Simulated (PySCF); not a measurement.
# C2H5NSeSi at 5 levels of theory: results, times and hardware

C2H5NSeSi (SMILES N#C[SiH2]C[SeH]) has 10 atoms, and is taken here as neutral and with spin multiplicity 1. A run at the MP2/def2-SVP level (117 basis functions) took 1.9 min in PySCF, on 1 thread of an Intel Xeon at 2.5 GHz (Skylake/Cascade Lake).

Neighbour distances include: C–Se 1.97 Å, Si–C 1.87 to 1.91 Å, C–N 1.15 Å, Se–H 1.45 Å. Single points with forces, computed with PySCF 2.14.0. Each one ran with 1 thread of an Intel Xeon at 2.5 GHz (Skylake/Cascade Lake).
- PBE (3-21G, 72 functions): 69 s; energy −2810.65631 hartree, HOMO–LUMO gap 4.13 eV, dipole 2.50 D
- HF (def2-SVP, 117 functions): 44 s; energy −2821.38252 hartree, HOMO–LUMO gap 12.19 eV, dipole 2.79 D
- B3LYP (6-31G*, 109 functions; Cartesian functions): 1.9 min; energy −2824.74843 hartree, HOMO–LUMO gap 5.63 eV, dipole 2.57 D
- PBE0 (def2-SVP, 117 functions): 2.2 min; energy −2823.95047 hartree, HOMO–LUMO gap 6.05 eV, dipole 2.76 D
- MP2 (def2-SVP, 117 functions; 17 frozen orbitals): 1.9 min; energy −2822.13273 hartree, correlation energy −0.75021 hartree

No ratio to PBE/3-21G is drawn for B3LYP/6-31G*, PBE0/def2-SVP or MP2/def2-SVP, since the runs differ in settings.

The MP2/def2-SVP run was launched with `OMP_NUM_THREADS=1 python calc.py`.

Each time is the wall time of a single run on a shared host, where other jobs can slow it. The results hold for the settings shown, and need not be converged.
